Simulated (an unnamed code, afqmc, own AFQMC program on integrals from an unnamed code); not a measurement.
How long does CCSD(T) take for BNH?

BNH has 3 atoms, and is taken here with a charge of +1 and with spin multiplicity 5, which need not be its ground state. A run at the CCSD(T)/def2-QZVPP level (144 basis functions) finished in 29 s in the unnamed code, on 4 threads of an Arm Neoverse V1.

Neighbour distances: B–N 1.47 Å, N–H 1.03 Å. Single points, computed with the unnamed code.

Method               Basis                       Energy (hartree)  Correlation energy (hartree)  Wall time  Hardware                                           Notes
LDA                  cc-pVDZ (33 functions)      −78.73883         –                             0.42 s     1 thread, AMD EPYC 7B13 (Zen 3)                    unrestricted
PBE                  cc-pVDZ (33 functions)      −79.39937         –                             0.90 s     1 thread, AMD EPYC 7B13 (Zen 3)                    unrestricted
r²SCAN               cc-pVDZ (33 functions)      −79.47772         –                             2.6 s      1 thread, Arm Neoverse V1                          unrestricted
HF                   cc-pVDZ (33 functions)      −79.16601         –                             0.21 s     1 thread, AMD EPYC 7B13 (Zen 3)                    unrestricted
B3LYP                cc-pVDZ (33 functions)      −79.51062         –                             0.56 s     1 thread, AMD EPYC 7B13 (Zen 3)                    unrestricted
ωB97M-V              cc-pVDZ (33 functions)      −79.47522         –                             3.2 s      1 thread, Arm Neoverse V1                          unrestricted
ωB97X-V              cc-pVDZ (33 functions)      −79.47880         –                             2.0 s      1 thread, AMD EPYC 7B13 (Zen 3)                    unrestricted
B2PLYP               cc-pVDZ (33 functions)      −79.43432         –                             0.71 s     1 thread, AMD EPYC 7B13 (Zen 3)                    2 frozen orbitals; unrestricted
RPA@PBE              cc-pVDZ (33 functions)      −79.40059         −0.24515                      1.2 s      1 thread, AMD EPYC 7B13 (Zen 3)                    2 frozen orbitals; unrestricted
FIC-NEVPT4(SD)(4,7)  cc-pVDZ (33 functions)      −79.33811         –                             0.86 s     1 thread, AMD EPYC 7B13 (Zen 3)                    frozen core; restricted open-shell; no search from other starts; scalar-relativistic
CCSD(T)              cc-pVDZ (33 functions)      −79.30672         −0.14071                      1.7 s      1 thread, AMD EPYC 7B13 (Zen 3)                    2 frozen orbitals; unrestricted; also forces
CCSD(T)              def2-TZVPP (76 functions)   −79.36442         −0.17576                      9.0 s      1 × NVIDIA H100 + 1 thread, AMD EPYC 7R13 (Zen 3)  2 frozen orbitals; unrestricted
CCSD(T)              def2-QZVPP (144 functions)  −79.37945         −0.18746                      29 s       4 threads, Arm Neoverse V1                         2 frozen orbitals; unrestricted
CCSDT                6-31G (20 functions)        −79.21586         −0.08538                      2.0 s      1 thread, Intel Xeon 6975P-C (Granite Rapids)      2 frozen orbitals; restricted open-shell; also forces
CCSDT(Q)             cc-pVDZ (33 functions)      −79.30737         −0.14136                      7.0 s      1 thread, AMD EPYC 7B13 (Zen 3)                    2 frozen orbitals; unrestricted
CCSDTQ               6-31G (20 functions)        −79.21598         −0.08282                      11 s       1 thread, Intel Xeon 6975P-C (Granite Rapids)      2 frozen orbitals; unrestricted
full CI              6-31G (20 functions)        −79.21594         –                             10 s       1 thread, Intel Xeon 6975P-C (Granite Rapids)      2 frozen orbitals; restricted open-shell

No ratio to PBE/cc-pVDZ is drawn for the higher levels, because of different hardware or settings or searches for a lower state. CCSDT(Q)/cc-pVDZ lies 0.65 millihartree below CCSD(T)/cc-pVDZ.

The geometry is the same as above. Single point, run with afqmc (an in-house AFQMC program). Settings: cc-pVDZ (33 functions); unrestricted; 8 correlated electrons; integrals made beforehand. AFQMC/HF (phaseless, with the HF trial state; statistical error 1.02 millihartree) result: energy −79.30817 hartree.

The CCSD(T)/def2-QZVPP run was launched with:
    dft run in.yaml --threads 4 --pin off --events-out ev --progress --plain --max-ram 9574MiB

Times are wall-clock times, each measured once on a host shared with other jobs, which makes it rough. Other jobs may have used the GPU too. The unnamed code was a development build of December 2026, and later builds may differ in speed. Unless noted, its times include a search for a lower state from other starts. Results belong to these settings; their convergence is not shown here.
